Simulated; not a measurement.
# C4H6F2O: results and run times by method

C4H6F2O (SMILES FC(F)C1COC1) has 13 atoms, and is taken here as neutral and with spin multiplicity 1. A run at the r²SCAN-D4/def2-SVP level (128 basis functions) took 2.1 s, on 2 threads of an Intel Xeon at 2.7 GHz. Every run below took under ten seconds.

Neighbour distances: C–F 1.35 to 1.36 Å, C–O 1.43 Å, C–C 1.52 to 1.54 Å, C–H 1.09 to 1.10 Å. Single points, computed with an electronic-structure code. Each one ran with 2 threads of an Intel Xeon at 2.7 GHz.

| Method | Basis | Energy (hartree) | Wall time | Notes |
| --- | --- | --- | --- | --- |
| r²SCAN-D4 | def2-SVP (128 functions) | −430.35841 | 2.1 s | no search from other starts |
| HF | STO-3G (41 functions) | −423.01845 | 0.44 s |  |

No cost ratio is given, since the runs differ in settings.

The r²SCAN-D4/def2-SVP run was launched with `dft run input.yaml --threads 2 --pin off --max-ram 4350MiB --events-out events.jsonl --progress --plain --runs-dir runs`.

Each time is the wall time of a single run on a host shared with other jobs, which makes it rough. The times of the program are those of a development build of December 2026. Unless noted, its times include a search for a lower state from other starts. Results belong to these settings; their convergence is not shown here.
